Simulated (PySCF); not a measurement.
# What BP86 and B3LYP cost for C4H12Bi2O

C4H12Bi2O has 19 atoms, and is taken here as neutral and with spin multiplicity 1. A run at the B3LYP level (182 basis functions) needed 15 s in PySCF, on 4 threads of an Arm Neoverse V1, building on an earlier run. Every run below took under a minute.

Neighbour distances: Bi–O 2.10 Å, C–Bi 2.27 Å, C–H 1.10 Å. Single points with forces, run with PySCF 2.14.0. Settings: Bi def2-SVP with ECP60, O def2-SVP, C def2-SVP, H def2-SVP (182 functions); density fitting; started from an earlier run. Each one ran with 4 threads of an Arm Neoverse V1.

| Method | Energy (hartree) | HOMO–LUMO gap (eV) | Dipole (D) | Wall time |
| --- | --- | --- | --- | --- |
| BP86 | −664.25398 | 3.54 | 1.71 | 15 s |
| revPBE | −664.02174 | 3.60 | 1.89 | 15 s |
| r²SCAN | −663.99749 | 3.96 | 1.88 | 22 s |
| B3LYP | −664.08972 | 4.98 | 2.04 | 15 s |

No ratio to BP86 is drawn for r²SCAN or B3LYP, because of a start from an earlier run.

The B3LYP run was launched with `OMP_NUM_THREADS=4 python run.py`.

Each time is the wall time of a single run on a host shared with other jobs, which makes it rough. Results belong to these settings; their convergence is not shown here.
